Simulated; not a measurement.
# The cost of calculations on CsO3Cl

The system is a crystal of composition CsO3Cl. A run at the r²SCAN level (5 atoms, 10×8×8 k mesh) took 67 s, on 1 thread of an Arm Neoverse V1.

Cell: 5 atoms, space group Amm2, edges of 3.842, 5.011 and 5.011 Å, angles of 89.5°, 90° and 90°, 19.30 Å³ per atom. Single points with forces and stress, computed with an electronic-structure code. Settings: a 10×8×8 k mesh; no spin polarisation. Each run used 1 thread of an Arm Neoverse V1.

| Method | Basis | Gap (eV) | Pressure (GPa) | Largest force (eV/Å) | Wall time | Notes |
| --- | --- | --- | --- | --- | --- | --- |
| PBE | PAW, 420 eV | 0.53 | 0.0 | 0.001 | 3.1 min | also bands on a path, DOS, Bader charges, populations and fields on a grid |
| r²SCAN | PAW, 500 eV | 0.51 | −2.8 | 0.692 | 67 s |  |

No ratio is drawn from the two times, since the runs differ in settings.

The r²SCAN run was launched with `dft run input.yaml --threads 1 --pin off --max-ram 2560MiB --backend cpu --events-out ev --progress --plain --runs-dir out`.

Times are wall-clock times, each measured once on a shared host, where other jobs can slow it. The times of the program are those of a development build of December 2026. Gaps are read on the k mesh, which can miss the band edges. Results belong to these settings; their convergence is not shown here.
